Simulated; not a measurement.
The cost of calculations on Ta2

Ta2 has 2 atoms, and is taken here with a charge of +1 and with spin multiplicity 8, which need not be its ground state. A run at the B2PLYP/def2-QZVPP level (162 basis functions) took 11 s, on one NVIDIA H100 GPU and 2 threads of an AMD EPYC 7R13 (Zen 3). Every run below took under a minute.

Neighbour distances: Ta–Ta 2.42 Å. Single points, run with an electronic-structure code. Settings: unrestricted; core potential.

Method    Basis                       Energy (hartree)  Correlation energy (hartree)  Wall time  Hardware                                            Notes
PBE       def2-SVP (64 functions)     −113.57860        –                             8.5 s      1 thread, Arm Neoverse V2
r²SCAN    def2-SVP (64 functions)     −113.56978        –                             59 s       1 thread, Arm Neoverse V2                           also forces
HF        def2-SVP (64 functions)     −112.35413        –                             4.1 s      1 thread, Arm Neoverse V2
B3LYP     def2-SVP (64 functions)     −113.53739        –                             5.5 s      1 thread, Arm Neoverse V2
PBE0      def2-SVP (64 functions)     −113.48318        –                             6.0 s      1 thread, Arm Neoverse V2                           also forces
r²SCANh   def2-SVP (64 functions)     −113.52655        –                             29 s       1 thread, Arm Neoverse V2
B2PLYP    def2-QZVPP (162 functions)  −113.14618        –                             11 s       1 × NVIDIA H100 + 2 threads, AMD EPYC 7R13 (Zen 3)  8 frozen orbitals
PBE-QIDH  def2-SVP (64 functions)     −113.09404        –                             20 s       1 thread, Arm Neoverse V2                           8 frozen orbitals
RPA@PBE   def2-SVP (64 functions)     −112.62943        −0.32039                      16 s       1 thread, Arm Neoverse V2                           8 frozen orbitals

No ratio to PBE/def2-SVP is drawn for the higher levels, because of different hardware or settings or searches for a lower state. A busy host probably lengthened the run of B2PLYP/def2-QZVPP.

The B2PLYP/def2-QZVPP run was launched with:
    dft run in.yaml --threads 2 --pin off --events-out ev --progress --plain --max-ram 24576MiB --backend cuda --devices 0, --max-vram 18GiB

Times are wall-clock times, each measured once on a host shared with other jobs, which makes it rough. Other jobs may have used the GPU too. The times of the program are those of a development build of December 2026. Unless noted, its times include a search for a lower state from other starts. Results belong to these settings; their convergence is not shown here.
